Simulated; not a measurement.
The cost of calculations on TaNH4ClF3

TaNH4ClF3 has 10 atoms, and is taken here as neutral and with spin multiplicity 1. A geometry optimisation at the BHLYP-D4/def2-SVP level (126 basis functions) needed 23 s, on 4 threads of an AMD EPYC 7R43 (Zen 3). Every run below took under a minute.

Neighbour distances at the start include: Ta–Cl 2.31 Å, Ta–F 1.85 to 1.88 Å, Ta–N 2.07 Å, N–H 1.01 Å. No bond of normal length joins TaNH2ClF3 and H2, which come within 2.27 Å. Geometry optimisation, run with an electronic-structure code. Settings: def2-SVP (126 functions); core potential. BHLYP-D4 took 23 s on 4 threads of an AMD EPYC 7R43 (Zen 3). Result: energy −873.49591 hartree, dipole 2.78 D.

Neighbour distances at the start include: Ta–Cl 2.43 Å, Ta–F 1.88 to 1.89 Å, Ta–N 1.94 Å, N–H 1.02 Å. No bond of normal length joins TaNH2ClF3 and H2, which come within 2.58 Å. Geometry optimisation, computed with an electronic-structure code. Settings: def2-SVP (126 functions); core potential. r²SCAN-D4 took 28 s on 4 threads of an Arm Neoverse V2. Result: energy −873.62619 hartree, dipole 2.59 D.

The BHLYP-D4 run was launched with:
    dft run input.yaml --threads 4 --pin off --max-ram 5120MiB --backend cpu --events-out ev --progress --plain --runs-dir out

Each time is the wall time of a single run on a host shared with other jobs, which makes it rough. The times of the program are those of a development build of December 2026. Unless noted, its times include a search for a lower state from other starts. Results belong to these settings; their convergence is not shown here.
